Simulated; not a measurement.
# The cost of calculations on SnH2IF

SnH2IF has 5 atoms, and is taken here with a charge of +1 and with spin multiplicity 2. A run at the CCSD(T)/def2-SVP level (76 basis functions) needed 2.0 min, on 1 thread of an Arm Neoverse V1. Every run below took under five minutes.

Neighbour distances: Sn–I 2.66 Å, Sn–F 1.92 Å, Sn–H 1.70 Å. Single points, computed with an electronic-structure code. Settings: def2-SVP (76 functions); unrestricted; core potential. Each run used 1 thread of an Arm Neoverse V1.

| Method | Energy (hartree) | Correlation energy (hartree) | Wall time | Notes |
| --- | --- | --- | --- | --- |
| PBE | −612.53316 | – | 23 s |  |
| SVWN5 | −611.24890 | – | 11 s |  |
| r²SCAN | −612.79498 | – | 63 s |  |
| HF | −610.23006 | – | 13 s |  |
| B3LYP | −612.80691 | – | 34 s |  |
| HSE06 | −612.55446 | – | 50 s |  |
| PBE0 | −612.56136 | – | 31 s |  |
| B2PLYP | −612.00846 | – | 46 s | 9 frozen orbitals |
| MP2 | −610.62481 | −0.39475 | 13 s | 9 frozen orbitals |
| RPA@PBE | −610.83182 | −0.67806 | 40 s | 9 frozen orbitals |
| CCSD(T) | −610.66108 | −0.43102 | 2.0 min | 9 frozen orbitals |

No ratio to PBE is drawn for the higher levels, because of different settings or searches for a lower state. MP2 gives 92 % of the correlation energy of CCSD(T).

The CCSD(T) run was launched with `dft run input.yaml --threads 1 --pin off --max-ram 2610MiB --events-out events.jsonl --progress --plain --runs-dir runs`.

Each time is the wall time of a single run on a shared host, where other jobs can slow it. The program was a development build of December 2026, and later builds may differ in speed. Unless noted, its times include a search for a lower state from other starts. Results belong to these settings; their convergence is not shown here.
